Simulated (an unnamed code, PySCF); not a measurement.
# What r²SCAN and CCSD(T) cost for C5H8AlF

C5H8AlF (SMILES C=[C]([AlH][F])C1CC1) has 15 atoms, and is taken here as neutral and with spin multiplicity 1. A run at the CCSD(T)/def2-SVP level (142 basis functions) needed 28 s in the unnamed code, on 4 threads of an Arm Neoverse V1.

Neighbour distances include: Al–F 1.67 Å, Al–C 1.94 Å, C–C 1.35 to 1.52 Å, Al–H 1.58 Å. Single points, computed with the unnamed code. Each run used 4 threads of an Arm Neoverse V1.

| Method | Basis | Energy (hartree) | Correlation energy (hartree) | Wall time | Notes |
| --- | --- | --- | --- | --- | --- |
| MP2 | def2-TZVPP (340 functions) | −536.65327 | −1.15217 | 12 s | 11 frozen orbitals |
| CCSD(T) | def2-SVP (142 functions) | −536.09533 | −1.01685 | 28 s | 11 frozen orbitals |

No cost ratio is given, since the runs differ in settings.

Another geometry was used too. Neighbour distances include: Al–F 1.65 Å, Al–C 1.99 Å, C–C 1.34 to 1.50 Å, Al–H 1.53 Å. NMR calculation with field gradients, computed with PySCF 2.14.0 (with in-house routines). Settings: pcSseg-1 (166 functions); density fitting; PBE0. Result: mean C shielding 115.9 ppm, mean H shielding 29.05 ppm, HOMO–LUMO gap 5.94 eV.

Neighbour distances include: Al–F 1.65 Å, Al–C 1.99 Å, C–C 1.34 to 1.50 Å, Al–H 1.53 Å. Single point, run with the unnamed code. Settings: def2-SVP (142 functions); no search from other starts. r²SCAN-D4 took 2.2 s on 4 threads of an Arm Neoverse V1. Result: energy −537.14585 hartree.

The CCSD(T)/def2-SVP run was launched with `dft run input.yaml --threads 4 --pin off --max-ram 7830MiB --events-out events.jsonl --progress --plain --runs-dir runs`.

Each time is the wall time of a single run on a host shared with other jobs, which makes it rough. The times of the unnamed code are those of a development build of December 2026. Unless noted, its times include a search for a lower state from other starts. The results hold for the settings shown, and need not be converged.
